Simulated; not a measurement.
How long does CCSD(T) take for PtSi3?

PtSi3 has 4 atoms, and is taken here with a charge of +1 and with spin multiplicity 4, which need not be its ground state. A run at the CCSD(T)/def2-TZVP level (151 basis functions) took 54 s, on 4 threads of an Arm Neoverse N1, building on an earlier run.

Neighbour distances: Pt–Si 2.26 Å, Si–Si 2.42 to 2.65 Å. Single points, computed with an electronic-structure code. Settings: def2-TZVP (151 functions); unrestricted; no search from other starts; core potential; started from an earlier run. Each run used 4 threads of an Arm Neoverse N1.

Method      Energy (hartree)  Correlation energy (hartree)  Wall time  Notes
PBE-D4      −987.18012        –                             3.7 s
r²SCAN-D4   −987.52331        –                             11 s
LC-ωPBE     −987.21049        –                             15 s
PBE0-D4     −987.17787        –                             7.0 s
r²SCANh-D4  −987.48630        –                             14 s
RPA@PBE     −985.94268        −1.08877                      7.5 s      15 frozen orbitals
CCSD(T)     −985.68630        −0.75730                      54 s       15 frozen orbitals

No ratio to PBE-D4 is drawn for the higher levels, because of different settings or a start from an earlier run. ⟨S²⟩ of the unrestricted determinant reaches 3.93, against 3.75 for a pure spin state. The T1 diagnostic reaches 0.050, so coupled cluster is less dependable here than usual.

The CCSD(T) run was launched with:
    dft run in.yaml --threads 4 --pin off --events-out ev --progress --plain --max-ram 3916MiB

Times are wall-clock times, each measured once on a shared host, where other jobs can slow it. The times of the program are those of a development build of December 2026. The results hold for the settings shown, and need not be converged.
